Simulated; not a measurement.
Ga2H4Cl2: results and run times by method

Ga2H4Cl2 has 8 atoms, and is taken here as neutral and with spin multiplicity 1. A run at the CCSD(T)/def2-TZVP level (194 basis functions) finished in 2.2 min, on 4 threads of an Arm Neoverse N1, building on an earlier run. Every run below took under five minutes.

Neighbour distances: Ga–Cl 2.40 Å, Ga–H 1.56 Å. Single points, run with an electronic-structure code. Settings: def2-TZVP (194 functions); no search from other starts; started from an earlier run. Each run used 4 threads of an Arm Neoverse N1.

Method        Energy (hartree)  Correlation energy (hartree)  HOMO–LUMO gap (eV)  Wall time  Notes
PBE-D4        −4771.69038       –                             5.38                3.4 s
B97M-V        −4771.68755       –                             6.01                14 s
r²SCAN-D4     −4772.57699       –                             6.07                8.0 s
HF            −4767.97202       –                             13.49               4.1 s
CAM-B3LYP-D4  −4772.92482       –                             9.72                6.5 s
LC-ωPBE       −4771.90717       –                             12.27               4.6 s
PBE0-D4       −4771.84937       –                             7.46                6.0 s
PBE-QIDH      −4770.99896       –                             –                   9.5 s      28 frozen orbitals
RPA@PBE       −4769.24354       −1.36085                      –                   7.5 s      28 frozen orbitals
CCSD(T)       −4768.88542       −0.91335                      –                   2.2 min    28 frozen orbitals

No ratio to PBE-D4 is drawn for the higher levels, because of a start from an earlier run.

The CCSD(T) run was launched with:
    dft run in.yaml --threads 4 --pin off --events-out ev --progress --plain --max-ram 3916MiB

Times are wall-clock times, each measured once on a host shared with other jobs, which makes it rough. The times of the program are those of a development build of December 2026. Results belong to these settings; their convergence is not shown here.
